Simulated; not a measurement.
# BSiH2OCl: results and run times by method

BSiH2OCl has 6 atoms, and is taken here as neutral and with spin multiplicity 1. A run at the CCSD(T)/def2-TZVPP level (174 basis functions) finished in 34 s, on 2 threads of an Arm Neoverse V2.

Neighbour distances: B–Cl 1.70 Å, Si–O 1.52 Å, B–Si 2.17 Å, H–H 0.76 Å. No bond of normal length joins BSiOCl and H2, which come within 2.42 Å. Single points, computed with an electronic-structure code. Settings: def2-TZVPP (174 functions). Each run used 2 threads of an Arm Neoverse V2.

| Method | Energy (hartree) | Correlation energy (hartree) | HOMO–LUMO gap (eV) | Wall time | Notes |
| --- | --- | --- | --- | --- | --- |
| PBE-D4 | −850.50842 | – | – | 1.6 s |  |
| r²SCAN-D4 | −850.84131 | – | – | 3.6 s |  |
| B3LYP-D4 | −851.00111 | – | – | 2.4 s |  |
| PBE0-D4 | −850.55750 | – | 3.48 | 2.2 s |  |
| ωB97M-V | −850.87217 | – | – | 7.0 s |  |
| CCSD(T) | −849.82148 | −0.72001 | – | 34 s | 12 frozen orbitals |

On like hardware and at like settings, r²SCAN-D4 took about 2.2 times as long as PBE-D4, ωB97M-V about 4.4 times and CCSD(T) about 21 times.

The CCSD(T) run was launched with `dft run in.yaml --threads 2 --pin off --events-out ev --progress --plain --max-ram 4352MiB`.

Each time is the wall time of a single run on a shared host, where other jobs can slow it. The times of the program are those of a development build of December 2026. Unless noted, its times include a search for a lower state from other starts. Results belong to these settings; their convergence is not shown here.
